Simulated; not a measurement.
# C10H18Ge at 3 levels of theory: results, times and hardware

C10H18Ge has 29 atoms, and is taken here as neutral and with spin multiplicity 3, which need not be its ground state. A run at the PBE0-D4/def2-SVP level (262 basis functions) finished in 7.5 s, on 4 threads of an AMD EPYC 9R45 (Zen 5).

Neighbour distances: Ge–C 1.96 to 2.01 Å, C–C 1.35 to 1.54 Å, C–H 1.10 to 1.11 Å. Single points, run with an electronic-structure code. Settings: def2-SVP (262 functions); unrestricted; no search from other starts. Each run used 4 threads of an AMD EPYC 9R45 (Zen 5).

| Method | Energy (hartree) | Wall time | Notes |
| --- | --- | --- | --- |
| PBE-D4 | −2467.29863 | 4.0 s | started from an earlier run |
| r²SCAN-D4 | −2467.89751 | 7.0 s | started from an earlier run |
| PBE0-D4 | −2467.42341 | 7.5 s |  |

No ratio to PBE-D4 is drawn for r²SCAN-D4 or PBE0-D4, because of different settings or a start from an earlier run.

The PBE0-D4 run was launched with `dft run in.yaml --threads 4 --pin off --events-out ev --progress --plain --max-ram 6963MiB`.

Times are wall-clock times, each measured once on a host shared with other jobs, which makes it rough. The times of the program are those of a development build of December 2026. Results belong to these settings; their convergence is not shown here.
